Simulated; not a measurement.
# What PBE and HSE06 cost for BSi12O24

The system is a supercell of composition BSi12O24 with a charge of +1 per cell. A run at the HSE06 level (37 atoms, 1×1×1 shifted k mesh) needed 40 s, on one NVIDIA H100 GPU and 2 threads of an AMD EPYC 7R13 (Zen 3), building on an earlier run. Every run below took under a minute.

Cell: 37 atoms, edges of 7.453, 7.453 and 10.037 Å, angles of 70.3°, 70.3° and 71.3°, 12.99 Å³ per atom. Single points with forces, run with an electronic-structure code. Settings: a 1×1×1 shifted k mesh; no spin polarisation. Each run used one NVIDIA H100 GPU and 2 threads of an AMD EPYC 7R13 (Zen 3).

| Method | Basis | Gap (eV) | Largest force (eV/Å) | Wall time | Notes |
| --- | --- | --- | --- | --- | --- |
| LDA | PAW, 420 eV | 3.21 | 0.372 | 9.5 s |  |
| PBE | PAW, 550 eV | 3.41 | 0.014 | 22 s |  |
| r²SCAN | PAW, 500 eV | 3.97 | 0.341 | 21 s |  |
| HSE06 | PAW, 420 eV | 5.00 | 0.586 | 40 s | started from an earlier run; also populations and analysis of states |

No ratio to PBE is drawn for r²SCAN or HSE06, since the runs differ in settings. From LDA to HSE06 the gap goes from 3.21 to 5.00 eV.

Times are wall-clock times, each measured once on a shared host, where other jobs can slow it. Other jobs may have used the GPU too. The program was a development build of December 2026, and later builds may differ in speed. Gaps lie between the cell's highest filled and lowest empty level on the k mesh. The 1×1×1 mesh is coarse, and a denser one would cost more. The results hold for the settings shown, and need not be converged.
